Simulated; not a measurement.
# The cost of calculations on CH3OSe

CH3OSe has 6 atoms, and is taken here with a charge of +1 and with spin multiplicity 1. A run at the CCSD(T)/def2-TZVPP level (152 basis functions) took 35 s, on 2 threads of an Arm Neoverse V2. Every run below took under a minute.

Neighbour distances: Se–O 1.87 Å, C–O 1.23 Å, Se–H 1.47 Å, C–H 1.09 Å. Single points, computed with an electronic-structure code. Settings: def2-TZVPP (152 functions). Hardware for each run: 2 threads of an Arm Neoverse V2.
- PBE-D4: 1.6 s; energy −2515.89446 hartree
- r²SCAN-D4: 3.3 s; energy −2516.30369 hartree
- B3LYP-D4: 2.0 s; energy −2516.42255 hartree
- PBE0-D4: 2.1 s; energy −2515.96492 hartree, HOMO–LUMO gap 4.47 eV
- ωB97M-V: 7.0 s; energy −2516.19962 hartree
- CCSD(T) (11 frozen orbitals): 35 s; energy −2514.72999 hartree, correlation energy −0.69129 hartree

At the same numerical settings on the same kind of machine, r²SCAN-D4 took about 2.1 times as long as PBE-D4, ωB97M-V about 4.5 times and CCSD(T) about 22 times.

The CCSD(T) run was launched with `dft run in.yaml --threads 2 --pin off --events-out ev --progress --plain --max-ram 4352MiB`.

Times are wall-clock times, each measured once on a shared host, where other jobs can slow it. The program was a development build of December 2026, and later builds may differ in speed. Unless noted, its times include a search for a lower state from other starts. Results belong to these settings; their convergence is not shown here.
